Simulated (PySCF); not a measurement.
# How long does B3LYP take for C3H4F3O2?

C3H4F3O2 (SMILES O=C[OH+]CC(F)(F)F) has 12 atoms, and is taken here with a charge of +1 and with spin multiplicity 1. A TDDFT calculation at the B3LYP/def2-SVPD level (207 basis functions) took 25 s in PySCF, on 1 thread of an Arm Neoverse V1. Every run below took under a minute.

Neighbour distances include: C–F 1.31 to 1.34 Å, C–O 1.15 to 1.54 Å, C–C 1.52 Å, O–H 0.98 Å. TDDFT calculation with polarisability, computed with PySCF 2.14.0 (with in-house routines). Settings: def2-SVPD (207 functions); density fitting. B3LYP (6 singlets) took 25 s on 1 thread of an Arm Neoverse V1. Result: lowest singlet excitation 6.27 eV, HOMO–LUMO gap 8.13 eV.

The geometry is the same as above. Single point, computed with PySCF 2.14.0 (with in-house routines). Settings: def2-TZVP (272 functions); density fitting; continuum solvent, water. ωB97X-D3(BJ) took 15 s on 1 thread of an Arm Neoverse V1. Result: energy −566.82412 hartree, HOMO–LUMO gap 13.91 eV.

Times are wall-clock times, each measured once on a shared host, where other jobs can slow it. Results belong to these settings; their convergence is not shown here.
